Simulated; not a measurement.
# What PBE and r²SCAN cost for RbLaSn3

The system is a crystal of composition RbLaSn3. A run at the r²SCAN level (5 atoms, 8×6×4 k mesh) needed 99 s, on 1 thread of an Intel Xeon at 2.5 GHz (Skylake/Cascade Lake). Every run below took under five minutes.

Cell: 5 atoms, space group Pmmm, edges of 4.707, 5.199 and 7.286 Å, angles of 90°, 35.66 Å³ per atom. Single points with forces and stress, run with an electronic-structure code. Settings: an 8×6×4 k mesh; no spin polarisation. Hardware for each run: 1 thread of an Intel Xeon at 2.5 GHz (Skylake/Cascade Lake).

| Method | Basis | Gap (eV) | Pressure (GPa) | Largest force (eV/Å) | Wall time | Notes |
| --- | --- | --- | --- | --- | --- | --- |
| PBE | PAW, 420 eV | none | 0.0 | 0.000 | 3.8 min | also bands on a path, DOS, Bader charges, populations and fields on a grid |
| r²SCAN | PAW, 500 eV | none | −0.6 | 0.007 | 99 s |  |

No ratio is drawn from the two times, since the runs differ in settings.

The r²SCAN run was launched with `dft run input.yaml --threads 1 --pin off --max-ram 2560MiB --backend cpu --events-out ev --progress --plain --runs-dir out`.

Times are wall-clock times, each measured once on a shared host, where other jobs can slow it. The program was a development build of December 2026, and later builds may differ in speed. Results belong to these settings; their convergence is not shown here.
